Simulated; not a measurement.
# The cost of calculations on C4H7Ga

C4H7Ga (SMILES C#[C][GaH][CH2]C) has 12 atoms, and is taken here as neutral and with spin multiplicity 1. A run at the CCSD(T)/def2-TZVPP level (270 basis functions) took 4.7 min, on 4 threads of an Arm Neoverse V1. Every run below took under five minutes.

Neighbour distances: Ga–C 1.93 to 1.97 Å, C–C 1.21 to 1.52 Å, Ga–H 1.57 Å, C–H 1.07 to 1.10 Å. Single points, run with an electronic-structure code. Each one ran with 4 threads of an Arm Neoverse V1.

| Method | Basis | Energy (hartree) | Correlation energy (hartree) | HOMO–LUMO gap (eV) | Dipole (D) | Wall time | Notes |
| --- | --- | --- | --- | --- | --- | --- | --- |
| BLYP-D4 | def2-TZVPP (270 functions) | −2081.48740 | – | 3.85 | – | 2.4 s |  |
| revPBE-D4 | def2-TZVPP (270 functions) | −2081.31555 | – | 3.98 | – | 2.4 s |  |
| B97M-V | def2-TZVPP (270 functions) | −2081.11384 | – | 4.28 | – | 12 s |  |
| r²SCAN-D4 | def2-TZVPP (270 functions) | −2081.36794 | – | 4.38 | 0.82 | 6.0 s | also forces |
| CAM-B3LYP-D4 | def2-TZVPP (270 functions) | −2081.51037 | – | 8.13 | – | 4.2 s |  |
| HSE06-D4 | def2-TZVPP (270 functions) | −2081.02025 | – | 5.13 | – | 4.2 s |  |
| PBE0-D4 | def2-TZVPP (270 functions) | −2081.03104 | – | 5.90 | – | 3.5 s |  |
| B2PLYP | def2-TZVPP (270 functions) | −2080.96885 | – | – | – | 7.0 s | 13 frozen orbitals |
| MP2 | def2-QZVPP (527 functions) | −2080.00723 | −1.17017 | – | – | 31 s | 13 frozen orbitals |
| RPA@PBE | def2-TZVPP (270 functions) | −2080.16148 | −1.43594 | – | – | 7.0 s | 13 frozen orbitals |
| CCSD(T) | def2-TZVPP (270 functions) | −2079.74485 | −0.95489 | – | – | 4.7 min | 13 frozen orbitals |

At the same numerical settings on the same kind of machine, B2PLYP/def2-TZVPP took about 2.9 times as long as BLYP-D4/def2-TZVPP, RPA@PBE/def2-TZVPP about 2.9 times and CCSD(T)/def2-TZVPP about 120 times. No ratio to BLYP-D4/def2-TZVPP is drawn for r²SCAN-D4/def2-TZVPP or MP2/def2-QZVPP, since the runs differ in settings.

The CCSD(T)/def2-TZVPP run was launched with `dft run in.yaml --threads 4 --pin off --events-out ev --progress --plain --max-ram 10444MiB`.

Times are wall-clock times, each measured once on a host shared with other jobs, which makes it rough. The times of the program are those of a development build of December 2026. Unless noted, its times include a search for a lower state from other starts. Results belong to these settings; their convergence is not shown here.
